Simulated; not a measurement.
# What PBE and PBE0 cost for C22H24Se3Si2

C22H24Se3Si2 (SMILES C[Si](C)(C)C#Cc1ccc(-c2ccc(-c3ccc(C#C[Si](C)(C)C)[se]3)[se]2)[se]1) has 51 atoms, and is taken here as neutral and with spin multiplicity 3, which need not be its ground state. A run at the PBE0-D3(BJ)/ANO-RCC-VTZP level (1193 basis functions) took 3.0 min, on one NVIDIA H100 GPU and 2 threads of an AMD EPYC 7R13 (Zen 3). Every run below took under five minutes.

Neighbour distances: C–Se 1.89 to 1.90 Å, Si–C 1.85 to 1.89 Å, C–C 1.24 to 1.44 Å, C–H 1.10 to 1.11 Å. Single points, computed with an electronic-structure code. Settings: unrestricted; density fitting. Each run used one NVIDIA H100 GPU and 2 threads of an AMD EPYC 7R13 (Zen 3).
- PBE-D4 (def2-TZVP, 1044 functions; no search from other starts; started from an earlier run): 34 s; energy −8634.25956 hartree
- PBE0-D3(BJ) (ANO-RCC-VTZP, 1193 functions; also forces): 3.0 min; energy −8721.23372 hartree, dipole 0.69 D

No ratio is drawn from the two times, since the runs differ in settings.

The PBE0-D3(BJ)/ANO-RCC-VTZP run was launched with `dft run in.yaml --threads 2 --pin off --events-out ev --progress --plain --max-ram 32768MiB --backend cuda --devices 0, --max-vram 18GiB`.

Times are wall-clock times, each measured once on a host shared with other jobs, which makes it rough. Other jobs may have used the GPU too. The program was a development build of December 2026, and later builds may differ in speed. Unless noted, its times include a search for a lower state from other starts. The results hold for the settings shown, and need not be converged.
